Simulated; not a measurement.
C2H4NaO at 2 levels of theory: results, times and hardware

C2H4NaO has 8 atoms, and is taken here with a charge of −1 and with spin multiplicity 1. A run at the r²SCAN-D4/def2-SVPD level (113 basis functions) finished in 1.8 s, on 2 threads of an Arm Neoverse V2.

Neighbour distances include: Na–O 2.05 Å, Na–C 2.47 to 2.78 Å, C–O 1.27 Å, C–C 1.35 Å. Single points, computed with an electronic-structure code. Each one ran with 2 threads of an Arm Neoverse V2.

Method     Basis                      Energy (hartree)  Wall time  Notes
r²SCAN-D4  def2-SVPD (113 functions)  −315.84909        1.8 s      no search from other starts
HF         STO-3G (28 functions)      −310.55481        0.10 s

No cost ratio is given, since the runs differ in settings.

The r²SCAN-D4/def2-SVPD run was launched with:
    dft run input.yaml --threads 2 --pin off --max-ram 4350MiB --events-out events.jsonl --progress --plain --runs-dir runs

Each time is the wall time of a single run on a shared host, where other jobs can slow it. The times of the program are those of a development build of December 2026. Unless noted, its times include a search for a lower state from other starts. The results hold for the settings shown, and need not be converged.
